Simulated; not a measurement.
# Ga16As3P13 at 2 levels of theory: results, times and hardware

The system is a periodic cell of composition Ga16As3P13. A run at the HSE06+SOC level (128 atoms, 1×1×1 k mesh) took 25 min, on one NVIDIA GB200 GPU and 8 threads of an Arm Neoverse V2.

Cell: 128 atoms, space group P1, edges of 15.496 Å, angles of 60°, 20.56 Å³ per atom. Single point with forces, populations and analysis of states, computed with an electronic-structure code. Settings: plane waves to 420 eV with PAW; a 1×1×1 k mesh; noncollinear spin. HSE06+SOC took 25 min on one NVIDIA GB200 GPU and 8 threads of an Arm Neoverse V2. Result: gap 2.14 eV, largest force 0.071 eV/Å.

Starting cell: 128 atoms, space group P1, edges of 15.501 Å, angles of 60°, 20.58 Å³ per atom. Relaxation of the atoms and part of the cell, run with an electronic-structure code. Further output: populations. Settings: plane waves to 420 eV with PAW; a 1×1×1 shifted k mesh; no spin polarisation. PBEsol took 6.3 s on one NVIDIA GB200 GPU and 8 threads of an Arm Neoverse V2. Result: relaxed volume 20.56 Å³/atom, gap 1.78 eV.

The HSE06+SOC run was launched with `dft run in.yaml --threads 8 --pin off --max-ram 118750MiB --runs-dir r --events-out ev --progress --plain --backend cuda --devices 0, --max-vram 170GiB`.

Each time is the wall time of a single run on a shared host, where other jobs can slow it. Other jobs may have used the GPU too. The program was a development build of December 2026, and later builds may differ in speed. With spin, its times can include a search for a lower state. Gaps are read on the k mesh, which can miss the band edges. The results hold for the settings shown, and need not be converged.
